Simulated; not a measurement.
# C2H3S at 6 levels of theory: results, times and hardware

C2H3S has 6 atoms, and is taken here as neutral and with spin multiplicity 2. A run at the CCSD(T)/def2-TZVPP level (146 basis functions) finished in 44 s, on 2 threads of an Arm Neoverse V1.

Neighbour distances: C–S 1.63 Å, C–C 1.25 Å, S–H 1.37 Å. No bond of normal length joins C2H2S and H, which come within 3.07 Å. Single points, run with an electronic-structure code. Settings: def2-TZVPP (146 functions); unrestricted. Hardware for each run: 2 threads of an Arm Neoverse V1.
- PBE-D4: 2.1 s; energy −475.67997 hartree
- r²SCAN-D4: 4.2 s; energy −475.87130 hartree
- B3LYP-D4: 2.7 s; energy −475.97450 hartree
- PBE0-D4: 2.8 s; energy −475.71047 hartree
- ωB97M-V: 8.0 s; energy −475.88388 hartree
- CCSD(T) (7 frozen orbitals): 44 s; energy −475.29757 hartree, correlation energy −0.53131 hartree

No ratio to PBE-D4 is drawn for the higher levels, because of different settings or searches for a lower state.

The CCSD(T) run was launched with `dft run in.yaml --threads 2 --pin off --events-out ev --progress --plain --max-ram 4352MiB`.

Times are wall-clock times, each measured once on a shared host, where other jobs can slow it. The program was a development build of December 2026, and later builds may differ in speed. Unless noted, its times include a search for a lower state from other starts. Results belong to these settings; their convergence is not shown here.
